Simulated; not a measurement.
# Timings for C5H4N2O2: HF and r²SCAN

C5H4N2O2 (SMILES O=COc1cncnc1) has 13 atoms, and is taken here as neutral and with spin multiplicity 1. A run at the r²SCAN-D4/def2-SVP level (146 basis functions) needed 2.1 s, on 4 threads of an Arm Neoverse V1. Every run below took under ten seconds.

Neighbour distances: C–O 1.19 to 1.38 Å, C–N 1.32 Å, C–C 1.39 to 1.40 Å, C–H 1.08 to 1.10 Å. Single points, computed with an electronic-structure code. Each run used 4 threads of an Arm Neoverse V1.

| Method | Basis | Energy (hartree) | Wall time | Notes |
| --- | --- | --- | --- | --- |
| r²SCAN-D4 | def2-SVP (146 functions) | −452.29578 | 2.1 s | no search from other starts |
| HF | STO-3G (49 functions) | −444.45439 | 0.22 s |  |

No ratio is drawn from the two times, since the runs differ in settings.

The r²SCAN-D4/def2-SVP run was launched with `dft run input.yaml --threads 4 --pin off --max-ram 7830MiB --events-out events.jsonl --progress --plain --runs-dir runs`.

Each time is the wall time of a single run on a host shared with other jobs, which makes it rough. The times of the program are those of a development build of December 2026. Unless noted, its times include a search for a lower state from other starts. The results hold for the settings shown, and need not be converged.
